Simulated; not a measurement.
# What PBE and PBE0 cost for ZrN2H4Cl2

ZrN2H4Cl2 has 9 atoms, and is taken here with a charge of +1 and with spin multiplicity 2. A run at the PBE0-D4/def2-TZVP level (200 basis functions) finished in 8.5 s, on 4 threads of an Intel Xeon 6975P-C (Granite Rapids), building on an earlier run. Every run below took under ten seconds.

Neighbour distances: Zr–Cl 2.38 Å, Zr–N 2.01 to 2.02 Å, N–H 1.02 Å. Single points, run with an electronic-structure code. Settings: def2-TZVP (200 functions); unrestricted; no search from other starts; core potential; started from an earlier run. Each run used 4 threads of an Intel Xeon 6975P-C (Granite Rapids).
- PBE-D4: 2.6 s; energy −1078.86739 hartree
- r²SCAN-D4: 6.0 s; energy −1079.25666 hartree
- PBE0-D4: 8.5 s; energy −1078.90152 hartree

No ratio to PBE-D4 is drawn for r²SCAN-D4 or PBE0-D4, because of a start from an earlier run.

The PBE0-D4 run was launched with `dft run in.yaml --threads 4 --pin off --events-out ev --progress --plain --max-ram 3916MiB`.

Times are wall-clock times, each measured once on a shared host, where other jobs can slow it. The times of the program are those of a development build of December 2026. The results hold for the settings shown, and need not be converged.
